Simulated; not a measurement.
# How long does CCSD(T) take for BSnNH3?

BSnNH3 (SMILES B[N]=[SnH-]) has 6 atoms, and is taken here with a charge of −1 and with spin multiplicity 1. A run at the CCSD(T)/def2-SVPD level (96 basis functions) needed 26 s, on 1 thread of an AMD EPYC (Zen 3). Every run below took under a minute.

Neighbour distances: Sn–N 1.98 Å, B–N 1.35 Å, Sn–H 1.84 Å, B–H 1.24 Å. Single points, computed with an electronic-structure code. Settings: core potential. Hardware for each run: 1 thread of an AMD EPYC (Zen 3).
- PBE0 (def2-TZVPD, 157 functions; also forces): 13 s; energy −295.67158 hartree, HOMO–LUMO gap 3.70 eV
- MP2 (def2-TZVPPD, 181 functions; 6 frozen orbitals): 15 s; energy −294.92154 hartree, correlation energy −0.66239 hartree
- CCSD(T) (def2-SVPD, 96 functions; 6 frozen orbitals): 26 s; energy −294.61326 hartree, correlation energy −0.45248 hartree

No ratio to PBE0/def2-TZVPD is drawn for MP2/def2-TZVPPD or CCSD(T)/def2-SVPD, since the runs differ in settings.

Another geometry was used too. Neighbour distances: Sn–N 1.90 Å, B–N 1.35 Å, Sn–H 2.09 Å, B–H 1.21 Å. Single point, computed with an electronic-structure code. Settings: def2-SVPD (96 functions); no search from other starts; core potential. r²SCAN-D4 took 6.6 s on 1 thread of an AMD EPYC (Zen 3). Result: energy −295.69760 hartree.

The CCSD(T)/def2-SVPD run was launched with `dft run input.yaml --threads 1 --pin off --max-ram 2610MiB --events-out events.jsonl --progress --plain --runs-dir runs`.

Each time is the wall time of a single run on a host shared with other jobs, which makes it rough. The times of the program are those of a development build of December 2026. Unless noted, its times include a search for a lower state from other starts. The results hold for the settings shown, and need not be converged.
